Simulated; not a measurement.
# How long does RPA@PBE take for HfP2H6Cl4?

HfP2H6Cl4 has 13 atoms, and is taken here as neutral and with spin multiplicity 1. A run at the RPA@PBE/def2-TZVP level (298 basis functions) took 18 s, on 4 threads of an Arm Neoverse V1, building on an earlier run. Every run below took under a minute.

Neighbour distances: Hf–Cl 2.36 to 2.41 Å, Hf–P 2.85 Å, P–H 1.42 Å. Single points, run with an electronic-structure code. Settings: def2-TZVP (298 functions); no search from other starts; core potential; started from an earlier run. Each run used 4 threads of an Arm Neoverse V1.

| Method | Energy (hartree) | Correlation energy (hartree) | HOMO–LUMO gap (eV) | Dipole (D) | Wall time | Notes |
| --- | --- | --- | --- | --- | --- | --- |
| PBE-D4 | −2574.48794 | – | 4.15 | 5.55 | 8.5 s | also forces |
| revPBE-D4 | −2575.14485 | – | 4.19 | – | 7.5 s |  |
| r²SCAN-D4 | −2575.39476 | – | 4.61 | – | 17 s |  |
| CAM-B3LYP-D4 | −2575.57261 | – | 8.54 | – | 18 s |  |
| LC-ωPBE | −2574.84736 | – | 10.92 | – | 11 s |  |
| PBE0-D4 | −2574.66944 | – | 6.16 | – | 19 s |  |
| MP2 | −2572.22146 | −1.36391 | – | – | 12 s | 30 frozen orbitals |
| RPA@PBE | −2573.00482 | −2.26404 | – | – | 18 s | 30 frozen orbitals |

No ratio to PBE-D4 is drawn for the higher levels, since the runs differ in settings.

The RPA@PBE run was launched with `dft run in.yaml --threads 4 --pin off --events-out ev --progress --plain --max-ram 4787MiB`.

Each time is the wall time of a single run on a host shared with other jobs, which makes it rough. The program was a development build of December 2026, and later builds may differ in speed. Results belong to these settings; their convergence is not shown here.
